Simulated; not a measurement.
# Timings for SiH2OBr2: ωB97X-V and PBE0

SiH2OBr2 (SMILES O[SiH](Br)Br) has 6 atoms, and is taken here as neutral and with spin multiplicity 1. A geometry optimisation at the PBE0-D4/def2-SVP level (106 basis functions) finished in 72 s, on 1 thread of an Arm Neoverse N1.

Neighbour distances at the start: Si–Br 2.24 Å, Si–O 1.66 Å, Si–H 1.49 Å, O–H 0.97 Å. Geometry optimisations, computed with an electronic-structure code. Settings: def2-SVP (106 functions). Each one ran with 1 thread of an Arm Neoverse N1.
- PBE0-D4: 72 s; energy −5512.80542 hartree, dipole 1.08 D
- ωB97X-V: 3.2 min; energy −5513.05196 hartree, dipole 1.08 D

No cost ratio is given, because of possibly different numbers of steps.

The PBE0-D4 run was launched with `dft run input.yaml --threads 1 --pin off --max-ram 2560MiB --backend cpu --events-out ev --progress --plain --runs-dir out`.

Each time is the wall time of a single run on a shared host, where other jobs can slow it. The times of the program are those of a development build of December 2026. Unless noted, its times include a search for a lower state from other starts. The results hold for the settings shown, and need not be converged.
